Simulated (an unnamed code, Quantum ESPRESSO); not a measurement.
# How long does r²SCAN take for BBr3?

The system is a crystal of composition BBr3. A relaxation of cell and atoms at the r²SCAN+rVV10 level (4 atoms, 6×6×6 k mesh) finished in 22 s in the unnamed code, on 2 threads of an Arm Neoverse V2.

Starting cell: 4 atoms, space group Fm-3m, edges of 4.948 Å, angles of 60°, 21.41 Å³ per atom. Relaxation of cell and atoms, run with the unnamed code. Settings: plane waves to 500 eV with PAW; a 6×6×6 k mesh; no spin polarisation. r²SCAN+rVV10 took 22 s on 2 threads of an Arm Neoverse V2. Result: relaxed volume 23.15 Å³/atom, no gap.

Another cell: 4 atoms, space group Fm-3m, edges of 5.931 Å, angles of 60°, 36.88 Å³ per atom. Single point with stress, computed with Quantum ESPRESSO 7.5. Settings: plane waves to 1116 eV with unnamed-code NC SR PBE; a 6×6×6 k mesh; no spin polarisation; RPBE. Result: no gap, pressure −2.3 GPa.

The r²SCAN+rVV10 run was launched with `dft run input.yaml --threads 2 --pin off --max-ram 2211MiB --backend cpu --events-out ev --progress --plain --runs-dir out`.

Times are wall-clock times, each measured once on a shared host, where other jobs can slow it. The times of the unnamed code are those of a development build of December 2026. The results hold for the settings shown, and need not be converged.
